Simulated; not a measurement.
# How long does r²SCAN take for CH5NNaS?

CH5NNaS (SMILES C[NH2+][S][Na]) has 9 atoms, and is taken here with a charge of +1 and with spin multiplicity 1. A run at the r²SCAN-D4/def2-SVP level (86 basis functions) needed 4.5 s, on 2 threads of an AMD EPYC (Zen 3). Every run below took under ten seconds.

Neighbour distances include: Na–S 2.68 Å, N–S 1.83 Å, C–N 1.47 Å, N–H 1.03 Å. Single points, run with an electronic-structure code. Each one ran with 2 threads of an AMD EPYC (Zen 3).
- r²SCAN-D4 (def2-SVP, 86 functions; no search from other starts): 4.5 s; energy −655.78396 hartree
- HF (STO-3G, 33 functions): 0.73 s; energy −646.98707 hartree

No cost ratio is given, since the runs differ in settings.

The r²SCAN-D4/def2-SVP run was launched with `dft run input.yaml --threads 2 --pin off --max-ram 4350MiB --events-out events.jsonl --progress --plain --runs-dir runs`.

Times are wall-clock times, each measured once on a shared host, where other jobs can slow it. The program was a development build of December 2026, and later builds may differ in speed. Unless noted, its times include a search for a lower state from other starts. Results belong to these settings; their convergence is not shown here.
